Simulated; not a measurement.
# The cost of calculations on CH4ClFO3W

CH4ClFO3W has 11 atoms, and is taken here as neutral and with spin multiplicity 1. A run at the r²SCAN-D4/def2-SVP level (140 basis functions) needed 4.5 s, on 2 threads of an Arm Neoverse V2. Every run below took under five minutes.

Neighbour distances include: W–Cl 2.30 Å, W–F 1.93 Å, W–O 1.68 to 1.83 Å, W–C 2.82 Å. Single point, computed with an electronic-structure code. Settings: def2-SVP (140 functions); no search from other starts; core potential. r²SCAN-D4 took 4.5 s on 2 threads of an Arm Neoverse V2. Result: energy −892.95277 hartree, HOMO–LUMO gap 3.87 eV.

Neighbour distances at the start include: W–Cl 2.75 Å, W–F 2.09 Å, W–O 1.99 to 2.31 Å, W–C 2.93 Å. Geometry optimisation, computed with an electronic-structure code. Settings: def2-SVP (140 functions); core potential. PBE-D4 took 95 s on 4 threads of an Arm Neoverse V2. Result: energy −892.62931 hartree, dipole 3.59 D.

The r²SCAN-D4 run was launched with `dft run input.yaml --threads 2 --pin off --max-ram 6090MiB --events-out events.jsonl --progress --plain --runs-dir runs`.

Each time is the wall time of a single run on a host shared with other jobs, which makes it rough. The program was a development build of December 2026, and later builds may differ in speed. Unless noted, its times include a search for a lower state from other starts. The results hold for the settings shown, and need not be converged.
